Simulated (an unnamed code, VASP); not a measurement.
Hf2SiO4: results and run times by method

The system is a crystal of composition Hf2SiO4. A run at the r²SCAN level (14 atoms, 6×6×6 k mesh) took 59 s in the unnamed code, on 1 thread of an Intel Xeon at 2.5 GHz (Skylake/Cascade Lake).

Starting cell: 14 atoms, space group Fd-3m, edges of 6.244 Å, angles of 60°, 12.29 Å³ per atom. Relaxation of cell and atoms, run with VASP 6.6.1. Settings: plane waves to 600 eV with PAW (Hf_pv, O, Si); a 3×3×3 k mesh; no spin polarisation; PBE. Result: relaxed volume 11.52 Å³/atom, gap 0.03 eV.

Another cell: 14 atoms, space group Fd-3m, edges of 6.129 Å, angles of 60°, 11.63 Å³ per atom. Single point with forces and stress, run with the unnamed code. Settings: plane waves to 500 eV with PAW; a 6×6×6 k mesh; no spin polarisation. r²SCAN took 59 s on 1 thread of an Intel Xeon at 2.5 GHz (Skylake/Cascade Lake). Result: no gap, pressure −5.6 GPa, largest force 0.387 eV/Å.

The r²SCAN run was launched with:
    dft run input.yaml --threads 1 --pin off --max-ram 2560MiB --backend cpu --events-out ev --progress --plain --runs-dir out

Times are wall-clock times, each measured once on a shared host, where other jobs can slow it. The unnamed code was a development build of December 2026, and later builds may differ in speed. Gaps are read on the k mesh, which can miss the band edges. The results hold for the settings shown, and need not be converged.
